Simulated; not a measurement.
# How long does CCSD(T) take for AlPNH4F?

AlPNH4F (SMILES [F][AlH][NH]P) has 8 atoms, and is taken here as neutral and with spin multiplicity 1. A run at the CCSD(T)/def2-TZVP level (160 basis functions) needed 27 s, on 2 threads of an Arm Neoverse V2. Every run below took under a minute.

Neighbour distances include: Al–F 1.67 Å, P–N 1.74 Å, Al–N 1.78 Å, P–H 1.44 Å. Single points, run with an electronic-structure code. Each one ran with 2 threads of an Arm Neoverse V2.

| Method | Basis | Energy (hartree) | Correlation energy (hartree) | HOMO–LUMO gap (eV) | Dipole (D) | Wall time | Notes |
| --- | --- | --- | --- | --- | --- | --- | --- |
| PBE0 | def2-TZVPD (199 functions) | −740.57002 | – | 6.63 | 0.82 | 5.7 s | also forces |
| CCSD(T) | def2-TZVP (160 functions) | −739.81379 | −0.73938 | – | – | 27 s | 12 frozen orbitals |

No cost ratio is given, since the runs differ in settings.

Another geometry was used too. Neighbour distances include: Al–F 1.64 Å, P–N 1.72 Å, Al–N 1.80 Å, P–H 1.41 Å. Single point, run with an electronic-structure code. Settings: def2-SVP (84 functions); no search from other starts. r²SCAN-D4 took 1.2 s on 2 threads of an Arm Neoverse V2. Result: energy −740.44391 hartree.

The CCSD(T)/def2-TZVP run was launched with `dft run input.yaml --threads 2 --pin off --max-ram 4350MiB --events-out events.jsonl --progress --plain --runs-dir runs`.

Each time is the wall time of a single run on a host shared with other jobs, which makes it rough. The times of the program are those of a development build of December 2026. Unless noted, its times include a search for a lower state from other starts. Results belong to these settings; their convergence is not shown here.
